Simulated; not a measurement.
# GdN: results and run times by method

The system is a crystal of composition GdN. A run at the r²SCAN level (2 atoms, 12×12×12 k mesh) needed 11 s, on 2 threads of an Intel Xeon Platinum 8259CL (Cascade Lake). Every run below took under a minute.

Cell: 2 atoms, space group Pm-3m, edges of 3.034 Å, angles of 90°, 13.96 Å³ per atom. Single points with forces, stress and populations, computed with an electronic-structure code. Settings: a 12×12×12 k mesh; spin-polarised. Each one ran with 2 threads of an Intel Xeon Platinum 8259CL (Cascade Lake).
- PBE (plane waves to 420 eV with PAW): 5.7 s; no gap, pressure 0.0 GPa, net moment 6.99 μB
- r²SCAN (plane waves to 500 eV with PAW; also fields on a grid): 11 s; no gap, pressure −2.2 GPa, net moment 7.00 μB

No ratio is drawn from the two times, since the runs differ in settings.

The r²SCAN run was launched with `dft run input.yaml --threads 2 --pin off --max-ram 2662MiB --backend cpu --events-out ev --progress --plain --runs-dir out`.

Each time is the wall time of a single run on a shared host, where other jobs can slow it. The program was a development build of December 2026, and later builds may differ in speed. With spin, its times can include a search for a lower state. Results belong to these settings; their convergence is not shown here.
